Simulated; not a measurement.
CH3IIn at 11 levels of theory: results, times and hardware

CH3IIn (SMILES [CH3][In][I]) has 6 atoms, and is taken here as neutral and with spin multiplicity 2. A run at the CCSD(T)/def2-TZVPP level (173 basis functions) finished in 4.2 min, on 4 threads of an Arm Neoverse V2. Every run below took under five minutes.

Neighbour distances: In–I 2.73 Å, In–C 2.21 Å, C–H 1.09 Å. Single points, computed with an electronic-structure code. Settings: unrestricted; core potential. Hardware for each run: 4 threads of an Arm Neoverse V2.

Method      Basis                       Energy (hartree)  Correlation energy (hartree)  Dipole (D)  Wall time  Notes
LDA         def2-TZVPP (173 functions)  −526.68420        –                             –           1.4 s
BLYP-D4     def2-TZVPP (173 functions)  −527.69648        –                             –           2.9 s
B97M-V      def2-TZVPP (173 functions)  −527.78911        –                             –           9.5 s
r²SCAN-D4   def2-TZVPP (173 functions)  −527.97086        –                             3.22        5.5 s      also forces
HSE06-D4    def2-TZVPP (173 functions)  −527.76847        –                             –           3.2 s
PBE0-D4     def2-TZVPP (173 functions)  −527.77378        –                             –           3.2 s
r²SCAN0-D4  def2-TZVPP (173 functions)  −527.90883        –                             –           6.5 s
B2PLYP      def2-TZVPP (173 functions)  −527.38552        –                             –           5.5 s      9 frozen orbitals
MP2         def2-QZVPP (311 functions)  −526.86197        −1.30763                      –           16 s       9 frozen orbitals
RPA@PBE     def2-TZVPP (173 functions)  −526.80382        −1.29754                      –           5.5 s      9 frozen orbitals
CCSD(T)     def2-TZVPP (173 functions)  −526.49464        −0.94438                      –           4.2 min    9 frozen orbitals

No ratio to LDA/def2-TZVPP is drawn for the higher levels, because of different settings or searches for a lower state.

The CCSD(T)/def2-TZVPP run was launched with:
    dft run in.yaml --threads 4 --pin off --events-out ev --progress --plain --max-ram 10444MiB

Each time is the wall time of a single run on a shared host, where other jobs can slow it. The times of the program are those of a development build of December 2026. Unless noted, its times include a search for a lower state from other starts. The results hold for the settings shown, and need not be converged.
